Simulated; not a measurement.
C4H3NO3: results and run times by method

C4H3NO3 (SMILES O=COc1ncco1) has 11 atoms, and is taken here as neutral and with spin multiplicity 1. A run at the CCSD(T)/def2-SVP level (127 basis functions) took 30 s, on 2 threads of an Intel Xeon at 2.7 GHz. Every run below took under a minute.

Neighbour distances: C–O 1.19 to 1.38 Å, C–N 1.29 to 1.39 Å, C–C 1.36 Å, C–H 1.09 to 1.11 Å. Single points, run with an electronic-structure code. Each one ran with 2 threads of an Intel Xeon at 2.7 GHz.

Method   Basis                       Energy (hartree)  Correlation energy (hartree)  Wall time  Notes
MP2      def2-TZVPP (290 functions)  −433.90177        −1.50133                      13 s       8 frozen orbitals
CCSD(T)  def2-SVP (127 functions)    −433.17127        −1.28093                      30 s       8 frozen orbitals

No cost ratio is given, since the runs differ in settings.

Another geometry was used too. Neighbour distances: C–O 1.19 to 1.35 Å, C–N 1.29 to 1.37 Å, C–C 1.36 Å, C–H 1.07 to 1.10 Å. Single point, computed with an electronic-structure code. Settings: def2-SVP (127 functions); no search from other starts. r²SCAN-D4 took 2.1 s on 2 threads of an Intel Xeon at 2.7 GHz. Result: energy −434.07448 hartree.

The CCSD(T)/def2-SVP run was launched with:
    dft run input.yaml --threads 2 --pin off --max-ram 4350MiB --events-out events.jsonl --progress --plain --runs-dir runs

Times are wall-clock times, each measured once on a host shared with other jobs, which makes it rough. The program was a development build of December 2026, and later builds may differ in speed. Unless noted, its times include a search for a lower state from other starts. The results hold for the settings shown, and need not be converged.
